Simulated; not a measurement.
# What BLYP and PBE0 cost for C7H15Br

C7H15Br has 23 atoms, and is taken here with a charge of +1 and with spin multiplicity 2. A run at the PBE0-D3(BJ)-ATM/pcseg-2 level (463 basis functions) needed 41 s, on one NVIDIA H100 GPU and 4 threads of an AMD EPYC 7R13 (Zen 3). Every run below took under a minute.

Neighbour distances: C–Br 1.95 Å, C–C 1.51 to 1.52 Å, C–H 1.09 to 1.10 Å. Single point with forces, computed with an electronic-structure code. Settings: pcseg-2 (463 functions); restricted open-shell; density fitting. PBE0-D3(BJ)-ATM took 41 s on one NVIDIA H100 GPU and 4 threads of an AMD EPYC 7R13 (Zen 3). Result: energy −2849.10319 hartree.

Another geometry was used too. Neighbour distances: C–Br 1.80 Å, C–C 1.39 to 1.40 Å, C–H 1.00 to 1.01 Å. The geometry need not be a minimum. Single point, run with an electronic-structure code. Settings: x2c-TZVPPall (475 functions); unrestricted; no search from other starts. BLYP took 16 s on one NVIDIA H100 GPU and 4 threads of an AMD EPYC 7R13 (Zen 3). Result: energy −2881.64681 hartree.

A busy host probably lengthened the run of BLYP.

The PBE0-D3(BJ)-ATM/pcseg-2 run was launched with `dft run in.yaml --threads 4 --pin off --events-out ev --progress --plain --max-ram 66560MiB --backend cuda --devices 0, --max-vram 37GiB`.

Each time is the wall time of a single run on a host shared with other jobs, which makes it rough. Other jobs may have used the GPU too. The times of the program are those of a development build of December 2026. Unless noted, its times include a search for a lower state from other starts. Results belong to these settings; their convergence is not shown here.
